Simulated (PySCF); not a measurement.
# What CAM-B3LYP and PBE0 cost for C5H7FO2

C5H7FO2 (SMILES O=C1CCOCC1F) has 15 atoms, and is taken here as neutral and with spin multiplicity 1. An NMR calculation at the PBE0/pcSseg-1 level (171 basis functions) finished in 22 s in PySCF, on 1 thread of an Arm Neoverse V1.

Neighbour distances: C–F 1.37 Å, C–O 1.20 to 1.41 Å, C–C 1.51 to 1.55 Å, C–H 1.09 to 1.10 Å. NMR calculations, computed with PySCF 2.14.0 (with in-house routines). Settings: density fitting. Each run used 1 thread of an Arm Neoverse V1.

| Method | Basis | Mean C shielding (ppm) | Mean H shielding (ppm) | HOMO–LUMO gap (eV) | Wall time | Notes |
| --- | --- | --- | --- | --- | --- | --- |
| CAM-B3LYP | IGLO-II (218 functions) | 86.6 | 28.53 | 9.30 | 40 s | also fields on a grid |
| PBE0 | pcSseg-1 (171 functions) | 87.3 | 27.97 | 6.64 | 22 s | also field gradients |

No cost ratio is given, since the runs differ in settings.

Times are wall-clock times, each measured once on a shared host, where other jobs can slow it. Results belong to these settings; their convergence is not shown here.
